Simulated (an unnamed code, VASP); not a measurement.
# How long does r²SCAN take for Mo2SeS3?

The system is a crystal of composition Mo2SeS3. A relaxation of cell and atoms at the r²SCAN+rVV10 level (6 atoms, 8×8×2 k mesh) needed 2.2 h in VASP, with 1 MPI rank on an Intel Xeon.

Starting cell: 6 atoms, space group Pm, edges of 2.958, 2.969 and 12.574 Å, angles of 90°, 90.6° and 90°, 18.40 Å³ per atom. Relaxation of cell and atoms, computed with VASP 6.6.1. Settings: plane waves to 550 eV with PAW (Mo_sv, S, Se); an 8×8×2 k mesh; no spin polarisation. r²SCAN+rVV10 took 2.2 h with 1 MPI rank on an Intel Xeon. Result: relaxed volume 18.53 Å³/atom, no gap.

The time of r²SCAN+rVV10 includes a first relaxation with PBE, which took 39 min.

Starting cell: 6 atoms, space group P1, edges of 2.912, 2.959 and 12.412 Å, angles of 91.3°, 91.2° and 91.3°, 17.81 Å³ per atom. Relaxation of cell and atoms, run with the unnamed code. Settings: plane waves to 420 eV with PAW; a 6×6×2 k mesh; no spin polarisation; PBEsol. Result: relaxed volume 19.07 Å³/atom, gap 1.01 eV.

Each step of the r²SCAN+rVV10 run was launched with `mpirun -np 1 vasp_std > vasp.out`.

Each time is the wall time of a single run on a host shared with other jobs, which makes it rough. The unnamed code was a development build of December 2026. Gaps are read on the k mesh, which can miss the band edges. Results belong to these settings; their convergence is not shown here.
